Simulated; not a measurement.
# The cost of calculations on WB12

WB12 has 13 atoms, and is taken here as neutral and with spin multiplicity 3, which need not be its ground state. A run at the MP2/def2-SVP level (200 basis functions) needed 35 s, on 4 threads of an Arm Neoverse V2, building on an earlier run.

Neighbour distances: W–B 2.03 to 2.22 Å, B–B 1.63 to 1.72 Å. Single points, run with an electronic-structure code. Settings: unrestricted; no search from other starts; core potential; started from an earlier run. Each one ran with 4 threads of an Arm Neoverse V2.
- PBE-D4 (def2-TZVP, 412 functions): 24 s; energy −364.74505 hartree
- r²SCAN-D4 (def2-TZVP, 412 functions): 54 s; energy −364.98181 hartree
- PBE0-D4 (def2-TZVP, 412 functions): 62 s; energy −364.70936 hartree
- r²SCAN0-D4 (def2-TZVP, 412 functions): 4.3 min; energy −364.87779 hartree
- B2PLYP (def2-TZVP, 412 functions; 12 frozen orbitals): 77 s; energy −364.66137 hartree
- MP2 (def2-SVP, 200 functions; 12 frozen orbitals): 35 s; energy −363.27028 hartree, correlation energy −1.40609 hartree

No ratio to PBE-D4/def2-TZVP is drawn for the higher levels, because of different settings or a start from an earlier run. ⟨S²⟩ of the unrestricted determinant reaches 3.14, against 2.00 for a pure spin state.

The MP2/def2-SVP run was launched with `dft run in.yaml --threads 4 --pin off --events-out ev --progress --plain --max-ram 6963MiB`.

Each time is the wall time of a single run on a host shared with other jobs, which makes it rough. The times of the program are those of a development build of December 2026. Results belong to these settings; their convergence is not shown here.
